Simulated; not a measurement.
# How long does r²SCAN take for Y3NiAl3Ge2?

The system is a crystal of composition Y3NiAl3Ge2. A run at the r²SCAN level (18 atoms, 6×6×4 k mesh) took 54 s, on 4 threads of an Arm Neoverse V1.

Cell: 18 atoms, space group P-62m, edges of 6.948, 6.948 and 8.313 Å, angles of 90°, 90° and 120°, 19.31 Å³ per atom. Single points with forces and stress, computed with an electronic-structure code. Settings: a 6×6×4 k mesh; no spin polarisation. Hardware for each run: 4 threads of an Arm Neoverse V1.

| Method | Basis | Gap (eV) | Pressure (GPa) | Largest force (eV/Å) | Wall time | Notes |
| --- | --- | --- | --- | --- | --- | --- |
| PBE | PAW (an earlier set), 420 eV | none | 0.9 | 0.055 | 39 s | also fields on a grid |
| r²SCAN | PAW (an earlier set), 500 eV | none | −0.2 | 0.058 | 54 s |  |

No cost ratio is given, since the runs differ in settings.

The r²SCAN run was launched with `dft run input.yaml --threads 4 --pin off --max-ram 10240MiB --backend cpu --events-out ev --progress --plain --runs-dir out`.

Each time is the wall time of a single run on a host shared with other jobs, which makes it rough. The program was a development build of December 2026, and later builds may differ in speed. Results belong to these settings; their convergence is not shown here.
